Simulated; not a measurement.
# Li32SbCl31 at 2 levels of theory: results, times and hardware

The system is a supercell of composition Li32SbCl31 with a charge of −1 per cell. A run at the HSE06 level (64 atoms, 1×1×1 shifted k mesh) needed 35 s, on one NVIDIA GB300 GPU and 8 threads of an Arm Neoverse V2. Every run below took under a minute.

Cell: 64 atoms, edges of 10.133 Å, angles of 90°, 16.26 Å³ per atom. Single points with forces, populations and analysis of states, run with an electronic-structure code. Settings: a 1×1×1 shifted k mesh; spin-polarised; symmetry off. Hardware for each run: one NVIDIA GB300 GPU and 8 threads of an Arm Neoverse V2.

| Method | Basis | Gap (eV) | Largest force (eV/Å) | Net moment (μB) | Wall time |
| --- | --- | --- | --- | --- | --- |
| r²SCAN | PAW, 500 eV | 0.93 | 0.041 | 1.00 | 9.0 s |
| HSE06 | PAW, 420 eV | – | 0.042 | – | 35 s |

No ratio is drawn from the two times, since the runs differ in settings. At one k point in this cell, the results of HSE06 may be off.

The HSE06 run was launched with `dft run in.yaml --threads 8 --pin off --max-ram 118750MiB --runs-dir r --events-out ev --progress --plain --backend cuda --devices 0,`.

Times are wall-clock times, each measured once on a shared host, where other jobs can slow it. Other jobs may have used the GPU too. The program was a development build of December 2026, and later builds may differ in speed. With spin, its times can include a search for a lower state. Gaps lie between the cell's highest filled and lowest empty level on the k mesh. The results hold for the settings shown, and need not be converged.
